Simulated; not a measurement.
# The cost of calculations on RbAlH4

The system is a periodic cell of composition RbAlH4. A run at the r²SCAN level (24 atoms, 3×5×4 k mesh) finished in 91 s, on 1 thread of an Arm Neoverse V1. Every run below took under five minutes.

Cell: 24 atoms, space group Pnma, edges of 9.342, 5.811 and 7.562 Å, angles of 90°, 17.10 Å³ per atom. Single points with forces and stress, computed with an electronic-structure code. Settings: no spin polarisation. Hardware for each run: 1 thread of an Arm Neoverse V1.

| Method | Basis | k mesh | Gap (eV) | Pressure (GPa) | Largest force (eV/Å) | Wall time | Notes |
| --- | --- | --- | --- | --- | --- | --- | --- |
| PBE | PAW, 420 eV | 2×4×2 | 5.15 | 0.8 | 0.109 | 16 s |  |
| r²SCAN | PAW, 500 eV | 3×5×4 | 5.57 | 0.0 | 0.018 | 91 s | also populations and field gradients |

No cost ratio is given, since the runs differ in settings.

The r²SCAN run was launched with `dft run input.yaml --threads 1 --pin off --max-ram 2560MiB --backend cpu --events-out ev --progress --plain --runs-dir out`.

Times are wall-clock times, each measured once on a shared host, where other jobs can slow it. The times of the program are those of a development build of December 2026. Gaps are read on the k mesh, which can miss the band edges. The results hold for the settings shown, and need not be converged.
